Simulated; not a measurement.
# How long does CCSD(T) take for C5H2ClF3S?

C5H2ClF3S (SMILES FC(F)(F)c1sccc1Cl) has 12 atoms, and is taken here as neutral and with spin multiplicity 1. A run at the CCSD(T)/def2-SVP level (158 basis functions) took 2.2 min, on 2 threads of an Arm Neoverse V2.

Neighbour distances include: C–Cl 1.73 Å, C–S 1.72 to 1.74 Å, C–F 1.34 to 1.35 Å, C–C 1.37 to 1.50 Å. Single points, computed with an electronic-structure code. Hardware for each run: 2 threads of an Arm Neoverse V2.

| Method | Basis | Energy (hartree) | Correlation energy (hartree) | Wall time | Notes |
| --- | --- | --- | --- | --- | --- |
| MP2 | def2-TZVPP (360 functions) | −1347.94750 | −1.88673 | 29 s | 18 frozen orbitals |
| CCSD(T) | def2-SVP (158 functions) | −1346.72697 | −1.55293 | 2.2 min | 18 frozen orbitals |

No cost ratio is given, since the runs differ in settings.

Another geometry was used too. Neighbour distances include: C–Cl 1.71 Å, C–S 1.71 to 1.72 Å, C–F 1.34 Å, C–C 1.36 to 1.49 Å. Single point, run with an electronic-structure code. Settings: def2-SVP (158 functions); no search from other starts. r²SCAN-D4 took 3.9 s on 2 threads of an Arm Neoverse V2. Result: energy −1348.73117 hartree, HOMO–LUMO gap 4.48 eV.

The CCSD(T)/def2-SVP run was launched with `dft run input.yaml --threads 2 --pin off --max-ram 5220MiB --events-out events.jsonl --progress --plain --runs-dir runs`.

Times are wall-clock times, each measured once on a shared host, where other jobs can slow it. The program was a development build of December 2026, and later builds may differ in speed. Unless noted, its times include a search for a lower state from other starts. Results belong to these settings; their convergence is not shown here.
